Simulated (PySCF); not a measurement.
# How long does PBE0 take for C4H13BSi2?

C4H13BSi2 (SMILES BC1CCC[SiH2][SiH2]1) has 20 atoms, and is taken here as neutral and with spin multiplicity 1. A run at the PBE0/def2-SVP level (171 basis functions) took 11 s in PySCF, on 1 thread of an Arm Neoverse V2. Every run below took under a minute.

Neighbour distances include: Si–Si 2.31 Å, Si–C 1.91 to 1.94 Å, C–C 1.53 to 1.54 Å, B–C 1.54 Å. NMR calculation, run with PySCF 2.14.0 (with in-house routines). Settings: pcSseg-1 (198 functions); density fitting; continuum solvent, acetonitrile. WP04 took 27 s on 1 thread of an Arm Neoverse V2. Result: mean C shielding 147.3 ppm, mean H shielding 29.02 ppm, HOMO–LUMO gap 5.90 eV.

The geometry is the same as above. Single point, run with PySCF 2.14.0 (with in-house routines). Settings: def2-SVP (171 functions); density fitting; continuum solvent, acetonitrile. PBE0 took 11 s on 1 thread of an Arm Neoverse V2. Result: energy −763.27451 hartree, HOMO–LUMO gap 6.46 eV, dipole 1.71 D.

Each time is the wall time of a single run on a host shared with other jobs, which makes it rough. The results hold for the settings shown, and need not be converged.
